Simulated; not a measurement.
# Cr4O3: results and run times by method

Cr4O3 has 7 atoms, and is taken here with a charge of +1 and with spin multiplicity 2. A run at the RPA@PBE/def2-TZVP level (273 basis functions) finished in 23 s, on 4 threads of an Intel Xeon Platinum 8259CL (Cascade Lake), building on an earlier run.

Neighbour distances: Cr–Cr 2.84 to 3.11 Å, Cr–O 1.78 to 1.93 Å. Single points, run with an electronic-structure code. Settings: unrestricted; no search from other starts. Each run used 4 threads of an Intel Xeon Platinum 8259CL (Cascade Lake).

| Method | Basis | Energy (hartree) | Correlation energy (hartree) | Wall time | Notes |
| --- | --- | --- | --- | --- | --- |
| PBE-D4 | def2-TZVP (273 functions) | −4402.52785 | – | 12 s | started from an earlier run; also forces |
| r²SCAN-D4 | def2-TZVP (273 functions) | −4403.46978 | – | 21 s | started from an earlier run |
| HF | STO-3G (87 functions) | −4351.03365 | – | 18 s |  |
| LC-ωPBE | def2-TZVP (273 functions) | −4402.71539 | – | 45 s | started from an earlier run |
| PBE0-D4 | def2-TZVP (273 functions) | −4402.55049 | – | 25 s | started from an earlier run |
| PBE-QIDH | def2-TZVP (273 functions) | −4401.88319 | – | 68 s | 23 frozen orbitals; started from an earlier run |
| MP2 | def2-TZVP (273 functions) | −4400.07908 | −2.10561 | 38 s | 23 frozen orbitals; started from an earlier run |
| RPA@PBE | def2-TZVP (273 functions) | −4400.99740 | −3.46158 | 23 s | 23 frozen orbitals; started from an earlier run |

No ratio to PBE-D4/def2-TZVP is drawn for the higher levels, since the runs differ in settings. ⟨S²⟩ of the unrestricted determinant reaches 8.68, against 0.75 for a pure spin state.

The RPA@PBE/def2-TZVP run was launched with `dft run in.yaml --threads 4 --pin off --events-out ev --progress --plain --max-ram 4787MiB`.

Times are wall-clock times, each measured once on a host shared with other jobs, which makes it rough. The times of the program are those of a development build of December 2026. Results belong to these settings; their convergence is not shown here.
